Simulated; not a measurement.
# Timings for C4Br2O4Ru: PBE, CCSD(T) and more

C4Br2O4Ru has 11 atoms, and is taken here as neutral and with spin multiplicity 3, which need not be its ground state. A run at the CCSD(T)/def2-SVP level (207 basis functions) needed 36 s, on one NVIDIA H100 GPU and 2 threads of an AMD EPYC 7R13 (Zen 3), building on an earlier run. Every run below took under a minute.

Neighbour distances: Ru–Br 2.55 to 2.73 Å, Ru–C 1.93 to 2.10 Å, C–O 1.15 to 1.17 Å. Single points, computed with an electronic-structure code. Settings: unrestricted; no search from other starts.

| Method | Basis | Energy (hartree) | Correlation energy (hartree) | Wall time | Hardware | Notes |
| --- | --- | --- | --- | --- | --- | --- |
| LDA | def2-TZVP (384 functions) | −5686.10558 | – | 6.5 s | 1 × NVIDIA H100 + 2 threads, AMD EPYC 7R13 (Zen 3) | core potential; started from an earlier run |
| PBE-D4 | def2-TZVP (384 functions) | −5695.66110 | – | 8.5 s | 1 × NVIDIA H100 + 2 threads, AMD EPYC 7R13 (Zen 3) | core potential; started from an earlier run |
| r²SCAN-D4 | def2-TZVP (384 functions) | −5696.65224 | – | 6.5 s | 1 × NVIDIA H100 + 2 threads, AMD EPYC 7R13 (Zen 3) | core potential; started from an earlier run |
| HF | STO-3G (103 functions) | −9932.11826 | – | 16 s | 2 threads, AMD EPYC 7R13 (Zen 3) |  |
| HSE06-D4 | def2-TZVP (384 functions) | −5695.72497 | – | 8.5 s | 1 × NVIDIA H100 + 2 threads, AMD EPYC 7R13 (Zen 3) | core potential; started from an earlier run |
| PBE0-D4 | def2-TZVP (384 functions) | −5695.73638 | – | 15 s | 1 × NVIDIA H100 + 2 threads, AMD EPYC 7R13 (Zen 3) | core potential; started from an earlier run |
| r²SCAN0-D4 | def2-TZVP (384 functions) | −5696.48112 | – | 14 s | 1 × NVIDIA H100 + 2 threads, AMD EPYC 7R13 (Zen 3) | core potential; started from an earlier run |
| MP2 | def2-TZVP (384 functions) | −5692.70675 | −2.57713 | 6.0 s | 1 × NVIDIA H100 + 2 threads, AMD EPYC 7R13 (Zen 3) | 26 frozen orbitals; core potential; started from an earlier run |
| RPA@PBE | def2-TZVP (384 functions) | −5693.72738 | −3.81763 | 9.0 s | 1 × NVIDIA H100 + 2 threads, AMD EPYC 7R13 (Zen 3) | 26 frozen orbitals; core potential; started from an earlier run |
| CCSD(T) | def2-SVP (207 functions) | −5691.09986 | −2.17871 | 36 s | 1 × NVIDIA H100 + 2 threads, AMD EPYC 7R13 (Zen 3) | 26 frozen orbitals; core potential; started from an earlier run |

No ratio to PBE-D4/def2-TZVP is drawn for the higher levels, because of different settings or a start from an earlier run.

The CCSD(T)/def2-SVP run was launched with `dft run in.yaml --threads 2 --pin off --events-out ev --progress --plain --max-ram 22528MiB --backend cuda --devices 0, --max-vram 18GiB`.

Times are wall-clock times, each measured once on a shared host, where other jobs can slow it. Other jobs may have used the GPU too. The program was a development build of December 2026, and later builds may differ in speed. The results hold for the settings shown, and need not be converged.
